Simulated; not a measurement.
# Hf2TaN4: results and run times by method

The system is a crystal of composition Hf2TaN4. A run at the r²SCAN level (7 atoms, 10×10×6 k mesh) took 81 s, on 1 thread of an Intel Xeon at 2.7 GHz. Every run below took under five minutes.

Cell: 7 atoms, space group C2/m, edges of 5.376, 5.376 and 5.630 Å, angles of 105.3°, 105.3° and 34.2°, 12.57 Å³ per atom. Single points with forces and stress, run with an electronic-structure code. Settings: a 10×10×6 k mesh; no spin polarisation. Hardware for each run: 1 thread of an Intel Xeon at 2.7 GHz.
- PBE (plane waves to 420 eV with PAW; also bands on a path, DOS, Bader charges, populations and fields on a grid): 4.0 min; no gap, pressure 0.0 GPa, largest force 0.002 eV/Å
- r²SCAN (plane waves to 500 eV with PAW): 81 s; no gap, pressure −3.9 GPa, largest force 0.179 eV/Å

No ratio is drawn from the two times, since the runs differ in settings.

The r²SCAN run was launched with `dft run input.yaml --threads 1 --pin off --max-ram 2560MiB --backend cpu --events-out ev --progress --plain --runs-dir out`.

Each time is the wall time of a single run on a shared host, where other jobs can slow it. The times of the program are those of a development build of December 2026. The results hold for the settings shown, and need not be converged.
